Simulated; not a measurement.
# How long does RPA@HSE06 take for C2H8BrGaGeOZn?

C2H8BrGaGeOZn has 15 atoms, and is taken here with a charge of −1 and with spin multiplicity 2. A run at the RPA@HSE06/aug-cc-pVTZ level (592 basis functions) took 28 s, on one NVIDIA H100 GPU and 5 threads of an AMD EPYC 7R13 (Zen 3). Every run below took under five minutes.

Neighbour distances include: Zn–Br 2.19 Å, Ga–Ge 2.36 Å, Zn–Ga 2.33 Å, Ge–C 1.89 Å. The geometry need not be a minimum. Single point, computed with an electronic-structure code. Settings: aug-cc-pVTZ (592 functions); unrestricted; density fitting; scalar-relativistic. RPA@HSE06 (35 frozen orbitals) took 28 s on one NVIDIA H100 GPU and 5 threads of an AMD EPYC 7R13 (Zen 3). Result: energy −8577.50748 hartree, correlation energy −2.96646 hartree.

Another geometry was used too. Neighbour distances include: Zn–Br 2.55 Å, Ga–Ge 2.75 Å, Zn–Ga 2.72 Å, Ge–C 2.20 Å. The geometry need not be a minimum. Single point with forces, run with an electronic-structure code. Settings: def2-mTZVPP (243 functions); unrestricted. B2PLYP (35 frozen orbitals) took 2.3 min on 5 threads of an AMD EPYC 7R13 (Zen 3). Result: energy −8510.10723 hartree.

The RPA@HSE06/aug-cc-pVTZ run was launched with `dft run in.yaml --threads 5 --pin off --events-out ev --progress --plain --max-ram 66560MiB --backend cuda --devices 0, --max-vram 37GiB`.

Each time is the wall time of a single run on a shared host, where other jobs can slow it. Other jobs may have used the GPU too. The program was a development build of December 2026, and later builds may differ in speed. Unless noted, its times include a search for a lower state from other starts. The results hold for the settings shown, and need not be converged.
